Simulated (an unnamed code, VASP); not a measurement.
# CsGa: PBE and r²SCAN

The system is a crystal of composition CsGa. A relaxation of cell and atoms at the r²SCAN level (2 atoms, 8×8×8 k mesh) finished in 50 s in the unnamed code, on 1 thread of an Intel Xeon 6975P-C (Granite Rapids).

Starting cell: 2 atoms, space group Pm-3m, edges of 5.014 Å, angles of 90°, 63.03 Å³ per atom. Relaxation of cell and atoms, run with the unnamed code. Settings: plane waves to 500 eV with PAW; an 8×8×8 k mesh; no spin polarisation. r²SCAN took 50 s on 1 thread of an Intel Xeon 6975P-C (Granite Rapids). Result: relaxed volume 42.94 Å³/atom, no gap.

Another cell: 8 atoms, space group Pm-3m, edges of 4.436, 8.873 and 8.873 Å, angles of 90°, 43.66 Å³ per atom. Single point with fields on a grid, computed with VASP 6.6.1. Settings: plane waves to 500 eV with PAW (Cs_sv, Ga_d); a 6×4×4 k mesh; no spin polarisation; PBE with 1 MPI rank on an Intel Xeon (Emerald Rapids). Result: no gap, pressure 0.0 GPa.

The r²SCAN run was launched with `dft run input.yaml --threads 1 --pin off --max-ram 2048MiB --backend cpu --events-out ev --progress --plain --runs-dir out`.

Times are wall-clock times, each measured once on a shared host, where other jobs can slow it. The times of the unnamed code are those of a development build of December 2026. Results belong to these settings; their convergence is not shown here.
